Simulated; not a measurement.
# What HF and r²SCAN cost for MgSiH4O2

MgSiH4O2 has 8 atoms, and is taken here as neutral and with spin multiplicity 1. A run at the r²SCAN-D4/def2-SVP level (84 basis functions) took 0.81 s, on 2 threads of an Intel Xeon 6975P-C (Granite Rapids). Every run below took under ten seconds.

Neighbour distances include: Mg–Si 2.48 Å, Si–O 1.72 Å, Mg–O 2.44 Å, Mg–H 1.79 Å. Single points, computed with an electronic-structure code. Each one ran with 2 threads of an Intel Xeon 6975P-C (Granite Rapids).
- r²SCAN-D4 (def2-SVP, 84 functions; no search from other starts): 0.81 s; energy −641.97422 hartree, HOMO–LUMO gap 1.03 eV
- HF (STO-3G, 32 functions): 0.12 s; energy −632.58560 hartree

No cost ratio is given, since the runs differ in settings.

The r²SCAN-D4/def2-SVP run was launched with `dft run input.yaml --threads 2 --pin off --max-ram 5220MiB --events-out events.jsonl --progress --plain --runs-dir runs`.

Times are wall-clock times, each measured once on a shared host, where other jobs can slow it. The program was a development build of December 2026, and later builds may differ in speed. Unless noted, its times include a search for a lower state from other starts. Results belong to these settings; their convergence is not shown here.
